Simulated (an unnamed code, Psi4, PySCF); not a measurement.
# Timings for ClF: PBE, CCSD(T) and more

ClF has 2 atoms, and is taken here as neutral and with spin multiplicity 1. A run at the CCSD(T)/cc-pV(Q+d)Z level (119 basis functions) took 4.0 s in the unnamed code, on 1 thread of an AMD EPYC 7R13 (Zen 3).

Neighbour distances: Cl–F 1.66 Å. Single points, run with the unnamed code.

| Method | Basis | Energy (hartree) | Correlation energy (hartree) | HOMO–LUMO gap (eV) | Wall time | Hardware | Notes |
| --- | --- | --- | --- | --- | --- | --- | --- |
| PBE | cc-pV(D+d)Z (37 functions) | −559.68186 | – | 3.19 | 0.52 s | 1 thread, AMD EPYC 7R13 (Zen 3) |  |
| B97M-V | cc-pV(D+d)Z (37 functions) | −559.80436 | – | – | 0.88 s | 1 thread, AMD EPYC 7R13 (Zen 3) |  |
| r²SCAN | cc-pV(D+d)Z (37 functions) | −559.88618 | – | – | 0.73 s | 1 thread, AMD EPYC 7R13 (Zen 3) |  |
| HF | cc-pV(D+d)Z (37 functions) | −558.84641 | – | – | 0.33 s | 1 thread, AMD EPYC 7R13 (Zen 3) | unrestricted |
| B3LYP | cc-pV(D+d)Z (37 functions) | −559.97391 | – | – | 0.49 s | 1 thread, AMD EPYC 7R13 (Zen 3) |  |
| PBE0 | cc-pV(D+d)Z (37 functions) | −559.71345 | – | 6.21 | 0.46 s | 1 thread, AMD EPYC 7R13 (Zen 3) |  |
| ωB97M-V | cc-pV(D+d)Z (37 functions) | −559.91334 | – | 11.12 | 1.2 s | 1 thread, AMD EPYC 7R13 (Zen 3) |  |
| B2PLYP | cc-pV(D+d)Z (37 functions) | −559.74349 | – | – | 0.57 s | 1 thread, AMD EPYC 7R13 (Zen 3) | 6 frozen orbitals |
| RPA@PBE | cc-pV(D+d)Z (37 functions) | −559.33730 | −0.50740 | – | 0.56 s | 1 thread, AMD EPYC 7R13 (Zen 3) | 6 frozen orbitals |
| CCSD(T) | cc-pV(D+d)Z (37 functions) | −559.20241 | −0.35600 | – | 0.36 s | 1 thread, AMD EPYC 7R13 (Zen 3) | 6 frozen orbitals |
| CCSD(T) | cc-pV(Q+d)Z (119 functions) | −559.43975 | −0.52579 | – | 4.0 s | 1 thread, AMD EPYC 7R13 (Zen 3) | 6 frozen orbitals |
| BCCD(T) | cc-pV(D+d)Z (37 functions) | −559.20243 | −0.35602 | – | 0.88 s | 1 thread, AMD EPYC 7R13 (Zen 3) | 6 frozen orbitals |
| CCSDT(Q) | cc-pV(D+d)Z (37 functions) | −559.20387 | −0.35745 | – | 4.5 s | 1 thread, AMD EPYC 7R13 (Zen 3) | 6 frozen orbitals |
| CCSDTQ | cc-pV(D+d)Z (37 functions) | −559.20381 | −0.35740 | – | 5.5 s | 1 × NVIDIA H100 + 5 threads, AMD EPYC 7R13 (Zen 3) | 6 frozen orbitals |
| full CI | STO-3G (14 functions) | −552.58212 | – | – | 0.10 s | 1 thread, AMD EPYC 7R13 (Zen 3) | 6 frozen orbitals |

With matching settings and hardware, CCSDT(Q)/cc-pV(D+d)Z took about 3.6 times as long as ωB97M-V/cc-pV(D+d)Z. No ratio to ωB97M-V/cc-pV(D+d)Z is drawn for the other higher levels, because of different hardware or settings or a very short run. CCSDTQ/cc-pV(D+d)Z lies 1.40 millihartree below CCSD(T)/cc-pV(D+d)Z.

Neighbour distances at the start: Cl–F 1.62 Å. Geometry optimisations, computed with the unnamed code.

| Method | Basis | Energy (hartree) | Correlation energy (hartree) | Dipole (D) | Wall time | Hardware | Notes |
| --- | --- | --- | --- | --- | --- | --- | --- |
| PBE-D4 | def2-TZVPP (73 functions) | −559.74242 | – | 0.88 | 3.7 s | 2 threads, Arm Neoverse N1 |  |
| r²SCAN-D4 | def2-TZVPP (73 functions) | −559.94294 | – | 0.84 | 6.7 s | 2 threads, Arm Neoverse N1 |  |
| B3LYP-D4 | def2-TZVPP (73 functions) | −560.03360 | – | 0.99 | 4.2 s | 2 threads, Arm Neoverse N1 |  |
| B2PLYP | def2-TZVPP (73 functions) | −559.83465 | – | – | 12 s | 2 threads, Arm Neoverse N1 | 6 frozen orbitals |
| MP2 | def2-TZVPP (73 functions) | −559.34457 | −0.44393 | – | 6.2 s | 1 thread, Intel Xeon Platinum 8175M (Skylake) | 6 frozen orbitals |
| CCSD(T) | cc-pV(T+d)Z | −559.38309 | −0.48099 | – | 25 s | 2 threads, Arm Neoverse N1 | 6 frozen orbitals |

No ratio to PBE-D4/def2-TZVPP is drawn for the higher levels, because of different hardware or settings or possibly different numbers of steps.

Neighbour distances: Cl–F 1.62 Å. Single points, computed with Psi4 1.11. Settings: cc-pVTZ (64 functions). Hardware for each run: 1 thread of an Intel Xeon at 2.5 GHz (Skylake/Cascade Lake).

| Method | Energy (hartree) | Correlation energy (hartree) | HOMO–LUMO gap (eV) | Dipole (D) | Notes |
| --- | --- | --- | --- | --- | --- |
| PBE | −559.73877 | – | 3.55 | 0.77 |  |
| r²SCAN | −559.94097 | – | 4.10 | 0.79 | also forces |
| HF | −558.90132 | – | 15.23 | 1.18 | also forces |
| ωB97M-V | −559.96974 | – | 11.37 | 0.93 |  |
| DSD-PBEP86 | −559.57433 | – | – | – | 6 frozen orbitals; density fitting for correlation |
| MP2 | −559.34572 | −0.44440 | – | – | 6 frozen orbitals |
| MP3 | −559.35976 | −0.45844 | – | – | 6 frozen orbitals |
| CCSD(T) | −559.37950 | −0.47818 | – | – | 6 frozen orbitals |

MP2 gives 93 % of the correlation energy of CCSD(T).

Another geometry was used too. Neighbour distances: Cl–F 1.64 Å. Single points, run with PySCF 2.14.0 (with in-house routines).

| Method | Basis | Energy (hartree) | Correlation energy (hartree) | HOMO–LUMO gap (eV) | Dipole (D) | Hardware | Notes |
| --- | --- | --- | --- | --- | --- | --- | --- |
| PBE-D3(BJ) | def2-TZVP (68 functions) | −559.74224 | – | 3.31 | 0.86 | 1 thread, Intel Xeon Platinum 8259CL (Cascade Lake) | density fitting |
| r²SCAN-D3(BJ) | def2-TZVP (68 functions) | −559.94285 | – | 3.86 | 0.86 | 1 thread, Intel Xeon Platinum 8259CL (Cascade Lake) | density fitting |
| HF | aug-cc-pVTZ (96 functions) | −558.90323 | – | 14.41 | 1.17 | 1 thread, Intel Xeon 6975P-C (Granite Rapids) | density fitting |
| PBE0-D3(BJ) | aug-cc-pVTZ (96 functions) | −559.77296 | – | 6.24 | 0.88 | 1 thread, Intel Xeon Platinum 8259CL (Cascade Lake) | density fitting |
| MP2 | aug-cc-pVTZ (96 functions) | −559.36181 | −0.45848 | – | – | 1 thread, Intel Xeon 6975P-C (Granite Rapids) | 6 frozen orbitals |
| CCSD(T) | aug-cc-pVTZ (96 functions) | −559.39669 | −0.49336 | – | – | 1 thread, Intel Xeon 6975P-C (Granite Rapids) | 6 frozen orbitals |

No ratio to PBE-D3(BJ)/def2-TZVP is drawn for the higher levels, since the runs differ in hardware or settings. MP2/aug-cc-pVTZ gives 93 % of the correlation energy of CCSD(T)/aug-cc-pVTZ.

The CCSD(T)/cc-pV(Q+d)Z run was launched with `dft run in.yaml --threads 1 --pin off --events-out ev --progress --plain --max-ram 4096MiB --backend cpu`.

Times are wall-clock times, each measured once on a host shared with other jobs, which makes it rough. The times of the unnamed code are those of a development build of December 2026. Unless noted, its times include a search for a lower state from other starts. Results belong to these settings; their convergence is not shown here.
